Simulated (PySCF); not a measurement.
# C7H9B at 2 levels of theory: results, times and hardware

C7H9B (SMILES Bc1ccccc1C) has 17 atoms, and is taken here as neutral and with spin multiplicity 1. A TDDFT calculation at the PBE0/def2-SVPD level (232 basis functions) needed 36 s in PySCF, on 1 thread of an Arm Neoverse V1. Every run below took under a minute.

Neighbour distances: C–C 1.38 to 1.50 Å, B–C 1.55 Å, C–H 1.08 to 1.09 Å, B–H 1.17 Å. TDDFT calculations with polarisability, computed with PySCF 2.14.0 (with in-house routines). Settings: def2-SVPD (232 functions); density fitting. Each one ran with 1 thread of an Arm Neoverse V1.
- HCTH407 (3 singlets and 2 triplets; also fields on a grid): 54 s; lowest singlet excitation 3.84 eV, HOMO–LUMO gap 3.47 eV
- PBE0 (6 singlets and 2 triplets): 36 s; lowest singlet excitation 4.26 eV, HOMO–LUMO gap 5.20 eV

No cost ratio is given, since the runs differ in settings.

Times are wall-clock times, each measured once on a shared host, where other jobs can slow it. Results belong to these settings; their convergence is not shown here.
